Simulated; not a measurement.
# What PBE and MP2 cost for C5N

C5N (SMILES [C]#CC#CC#N) has 6 atoms, and is taken here as neutral and with spin multiplicity 2. A geometry optimisation at the MP2/def2-TZVPP level (186 basis functions) needed 12 min, on 2 threads of an AMD EPYC (Zen 3).

Neighbour distances at the start: C–N 1.19 Å, C–C 1.26 to 1.35 Å. Geometry optimisations, computed with an electronic-structure code. Settings: unrestricted.

| Method | Basis | Energy (hartree) | Dipole (D) | Wall time | Hardware | Notes |
| --- | --- | --- | --- | --- | --- | --- |
| PBE-D4 | def2-SVP (84 functions) | −244.55054 | 0.54 | 73 s | 2 threads, AMD EPYC (Zen 3) |  |
| r²SCAN-D4 | def2-TZVPP (186 functions) | −244.97012 | 0.62 | 1.9 min | 4 threads, Intel Xeon Platinum 8259CL (Cascade Lake) |  |
| HF | 6-31G* (90 functions) | −243.58257 | 3.48 | 2.6 min | 2 threads, AMD EPYC (Zen 3) |  |
| B3LYP-D4 | def2-TZVPP (186 functions) | −245.11917 | 0.67 | 2.3 min | 4 threads, Intel Xeon Platinum 8259CL (Cascade Lake) |  |
| PBE0-D4 | def2-TZVPP (186 functions) | −244.80485 | 0.56 | 8.2 min | 2 threads, AMD EPYC (Zen 3) |  |
| B2PLYP | def2-TZVPP (186 functions) | −244.90685 | – | 8.0 min | 4 threads, AMD EPYC 7R43 (Zen 3) | 6 frozen orbitals |

No ratio to PBE-D4/def2-SVP is drawn for the higher levels, since the runs differ in hardware or settings. ⟨S²⟩ of the unrestricted determinant reaches 2.61, against 0.75 for a pure spin state.

Neighbour distances at the start: C–N 1.16 Å, C–C 1.23 to 1.35 Å. Geometry optimisation, computed with an electronic-structure code. Settings: def2-TZVPP (186 functions); unrestricted. MP2 (6 frozen orbitals) took 12 min on 2 threads of an AMD EPYC (Zen 3). Result: energy −244.45409 hartree, correlation energy −0.81266 hartree.

⟨S²⟩ of the unrestricted determinant reaches 1.35, against 0.75 for a pure spin state.

The MP2/def2-TZVPP run was launched with `dft run input.yaml --threads 2 --pin off --max-ram 5120MiB --backend cpu --events-out ev --progress --plain --runs-dir out`.

Times are wall-clock times, each measured once on a shared host, where other jobs can slow it. The program was a development build of December 2026, and later builds may differ in speed. Unless noted, its times include a search for a lower state from other starts. Results belong to these settings; their convergence is not shown here.
